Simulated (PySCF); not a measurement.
C3H10BNO2Si2: results and run times by method

C3H10BNO2Si2 (SMILES [SiH3]N([SiH3])C1=[O+][BH2-]OC=C1) has 19 atoms, and is taken here as neutral and with spin multiplicity 1. An NMR calculation at the PBE0/pcSseg-1 level (217 basis functions) took 40 s in PySCF, on 1 thread of an Arm Neoverse V1.

Neighbour distances include: Si–N 1.78 to 1.81 Å, C–O 1.28 Å, C–N 1.36 Å, B–O 1.52 to 1.54 Å. NMR calculations, computed with PySCF 2.14.0 (with in-house routines). Settings: pcSseg-1 (217 functions); density fitting. Each run used 1 thread of an Arm Neoverse V1.

Method    Mean C shielding (ppm)  Mean H shielding (ppm)  HOMO–LUMO gap (eV)  Wall time  Notes
PBE0      32.3                    26.38                   5.36                40 s       continuum solvent, chloroform
mPW1PW91  32.0                    26.50                   5.20                38 s

No ratio is drawn from the two times, since the runs differ in settings.

Times are wall-clock times, each measured once on a shared host, where other jobs can slow it. The results hold for the settings shown, and need not be converged.
